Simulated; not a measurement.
What HF and r²SCAN cost for C3H3O

C3H3O (SMILES [CH2]C#CO) has 7 atoms, and is taken here as neutral and with spin multiplicity 2. A run at the r²SCAN-D4/def2-SVP level (71 basis functions) took 2.6 s, on 1 thread of an Arm Neoverse V2. Every run below took under ten seconds.

Neighbour distances: C–O 1.31 Å, C–C 1.22 to 1.35 Å, O–H 0.97 Å, C–H 1.07 Å. Single points, run with an electronic-structure code. Settings: unrestricted. Each run used 1 thread of an Arm Neoverse V2.

Method     Basis                    Energy (hartree)  Wall time  Notes
r²SCAN-D4  def2-SVP (71 functions)  −190.96239        2.6 s      no search from other starts
HF         STO-3G (23 functions)    −187.65221        0.12 s

No cost ratio is given, since the runs differ in settings. ⟨S²⟩ of the unrestricted determinant reaches 1.05, against 0.75 for a pure spin state.

The r²SCAN-D4/def2-SVP run was launched with:
    dft run input.yaml --threads 1 --pin off --max-ram 2610MiB --events-out events.jsonl --progress --plain --runs-dir runs

Each time is the wall time of a single run on a shared host, where other jobs can slow it. The program was a development build of December 2026, and later builds may differ in speed. Unless noted, its times include a search for a lower state from other starts. Results belong to these settings; their convergence is not shown here.
